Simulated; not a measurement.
# Timings for SnSi2H6: r²SCAN, CCSD(T) and more

SnSi2H6 (SMILES [SiH3][SiH2][SnH]) has 9 atoms, and is taken here as neutral and with spin multiplicity 1. A run at the CCSD(T)/def2-TZVP level (160 basis functions) needed 40 s, on 2 threads of an Intel Xeon Platinum 8259CL (Cascade Lake).

Neighbour distances: Sn–Si 2.65 Å, Si–Si 2.35 Å, Sn–H 1.78 Å, Si–H 1.50 Å. Single points, run with an electronic-structure code. Settings: core potential. Hardware for each run: 2 threads of an Intel Xeon Platinum 8259CL (Cascade Lake).
- PBE0 (def2-TZVPD, 196 functions; also forces): 9.6 s; energy −796.63609 hartree, HOMO–LUMO gap 3.18 eV, dipole 1.21 D
- CCSD(T) (def2-TZVP, 160 functions; 14 frozen orbitals): 40 s; energy −795.31292 hartree, correlation energy −0.61269 hartree

No ratio is drawn from the two times, since the runs differ in settings.

Another geometry was used too. Neighbour distances: Sn–Si 2.60 Å, Si–Si 2.33 Å, Sn–H 1.81 Å, Si–H 1.46 to 1.49 Å. Single point, computed with an electronic-structure code. Settings: def2-SVP (92 functions); no search from other starts; core potential. r²SCAN-D4 took 2.4 s on 2 threads of an Intel Xeon Platinum 8259CL (Cascade Lake). Result: energy −796.69057 hartree, HOMO–LUMO gap 1.93 eV.

The CCSD(T)/def2-TZVP run was launched with `dft run input.yaml --threads 2 --pin off --max-ram 4350MiB --events-out events.jsonl --progress --plain --runs-dir runs`.

Each time is the wall time of a single run on a host shared with other jobs, which makes it rough. The program was a development build of December 2026, and later builds may differ in speed. Unless noted, its times include a search for a lower state from other starts. Results belong to these settings; their convergence is not shown here.
